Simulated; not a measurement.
# GaNH: results and run times by method

GaNH has 3 atoms, and is taken here as neutral and with spin multiplicity 4, which need not be its ground state. A run at the CCSDT(Q)/cc-pVDZ level (46 basis functions) took 15 s, on 1 thread of an Arm Neoverse V2. Every run below took under a minute.

Neighbour distances: Ga–N 2.07 Å, N–H 1.06 Å. The geometry need not be a minimum. Single points, run with an electronic-structure code. Each one ran with 1 thread of an Arm Neoverse V2.

| Method | Basis | Energy (hartree) | Correlation energy (hartree) | Wall time | Notes |
| --- | --- | --- | --- | --- | --- |
| PBE | cc-pVDZ (46 functions) | −1979.65434 | – | 3.3 s | unrestricted |
| r²SCAN | cc-pVDZ (46 functions) | −1979.96958 | – | 8.5 s | unrestricted |
| HF | cc-pVDZ (46 functions) | −1978.13924 | – | 2.0 s | unrestricted |
| B3LYP | cc-pVDZ (46 functions) | −1980.06301 | – | 4.4 s | unrestricted |
| PBE0 | cc-pVDZ (46 functions) | −1979.69554 | – | 2.5 s | unrestricted |
| ωB97M-V | cc-pVDZ (46 functions) | −1979.88434 | – | 12 s | unrestricted |
| B2PLYP | cc-pVDZ (46 functions) | −1979.54133 | – | 3.6 s | 15 frozen orbitals; unrestricted |
| MP2 | 6-31G (40 functions) | −1978.08080 | −0.26021 | 2.2 s | 10 frozen orbitals; unrestricted; also forces |
| RPA@PBE | cc-pVDZ (46 functions) | −1978.41921 | −0.31084 | 7.0 s | 15 frozen orbitals; unrestricted |
| FIC-NEVPT4(SD)(3,5) | cc-pVDZ (46 functions) | −1978.32094 | – | 9.0 s | frozen core; restricted open-shell |
| CCSD(T) | cc-pVDZ (46 functions) | −1978.32895 | −0.18970 | 5.5 s | 15 frozen orbitals; unrestricted |
| CCSDT(Q) | cc-pVDZ (46 functions) | −1978.33049 | −0.19124 | 15 s | 15 frozen orbitals; unrestricted |

No ratio to PBE/cc-pVDZ is drawn for the higher levels, because of different settings or searches for a lower state. CCSDT(Q)/cc-pVDZ lies 1.54 millihartree below CCSD(T)/cc-pVDZ.

The CCSDT(Q)/cc-pVDZ run was launched with `dft run in.yaml --threads 1 --pin off --events-out ev --progress --plain --max-ram 2393MiB`.

Each time is the wall time of a single run on a shared host, where other jobs can slow it. The program was a development build of December 2026, and later builds may differ in speed. Unless noted, its times include a search for a lower state from other starts. The results hold for the settings shown, and need not be converged.
